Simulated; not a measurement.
What PBE and r²SCAN cost for PdAg3

The system is a crystal of composition PdAg3. A relaxation of cell and atoms at the r²SCAN level (4 atoms, 6×6×6 k mesh) needed 25 s, on 1 thread of an Arm Neoverse V2. Every run below took under a minute.

Starting cell: 4 atoms, space group Pm-3m, edges of 3.852 Å, angles of 90°, 14.29 Å³ per atom. Relaxation of cell and atoms, run with an electronic-structure code. Settings: plane waves to 500 eV with PAW; a 6×6×6 k mesh; no spin polarisation. r²SCAN took 25 s on 1 thread of an Arm Neoverse V2. Result: relaxed volume 16.55 Å³/atom, no gap.

Starting cell: 4 atoms, space group Pm-3m, edges of 4.096 Å, angles of 90°, 17.19 Å³ per atom. Relaxation of cell and atoms, run with an electronic-structure code. Settings: plane waves to 420 eV with PAW; a 10×10×10 k mesh; no spin polarisation. PBE took 34 s on 1 thread of an Arm Neoverse V2. Result: relaxed volume 17.10 Å³/atom, no gap.

The r²SCAN run was launched with:
    dft run input.yaml --threads 1 --pin off --max-ram 2560MiB --backend cpu --events-out ev --progress --plain --runs-dir out

Times are wall-clock times, each measured once on a shared host, where other jobs can slow it. The program was a development build of December 2026, and later builds may differ in speed. Results belong to these settings; their convergence is not shown here.
